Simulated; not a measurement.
Mg4H6 at 9 levels of theory: results, times and hardware

Mg4H6 has 10 atoms, and is taken here as neutral and with spin multiplicity 1. A run at the CCSD(T)/def2-TZVP level (164 basis functions) needed 88 s, on 4 threads of an Arm Neoverse V1, building on an earlier run. Every run below took under five minutes.

Neighbour distances: Mg–Mg 2.79 to 3.00 Å, Mg–H 1.71 to 2.09 Å. Single points, run with an electronic-structure code. Settings: no search from other starts. Each run used 4 threads of an Arm Neoverse V1.

Method      Basis                      Energy (hartree)  Correlation energy (hartree)  HOMO–LUMO gap (eV)  Wall time  Notes
LDA         def2-TZVP (164 functions)  −800.02928        –                             1.76                0.95 s     started from an earlier run
PBE-D4      def2-TZVP (164 functions)  −803.38219        –                             1.81                1.7 s      started from an earlier run
r²SCAN-D4   def2-TZVP (164 functions)  −803.78042        –                             2.04                3.8 s      started from an earlier run
HF          6-31G (64 functions)       −801.78908        –                             6.64                0.30 s
LC-ωPBE     def2-TZVP (164 functions)  −803.59271        –                             6.61                1.9 s      started from an earlier run
r²SCANh-D4  def2-TZVP (164 functions)  −803.77172        –                             2.50                4.2 s      started from an earlier run
ωB97M-V     def2-TZVP (164 functions)  −803.81110        –                             6.04                8.5 s      started from an earlier run
RPA@PBE     def2-TZVP (164 functions)  −803.25402        −1.41332                      –                   3.6 s      4 frozen orbitals; started from an earlier run
CCSD(T)     def2-TZVP (164 functions)  −802.81511        −0.93083                      –                   88 s       4 frozen orbitals; started from an earlier run

No ratio to PBE-D4/def2-TZVP is drawn for the higher levels, because of a start from an earlier run.

The CCSD(T)/def2-TZVP run was launched with:
    dft run in.yaml --threads 4 --pin off --events-out ev --progress --plain --max-ram 3916MiB

Each time is the wall time of a single run on a shared host, where other jobs can slow it. The program was a development build of December 2026, and later builds may differ in speed. Results belong to these settings; their convergence is not shown here.
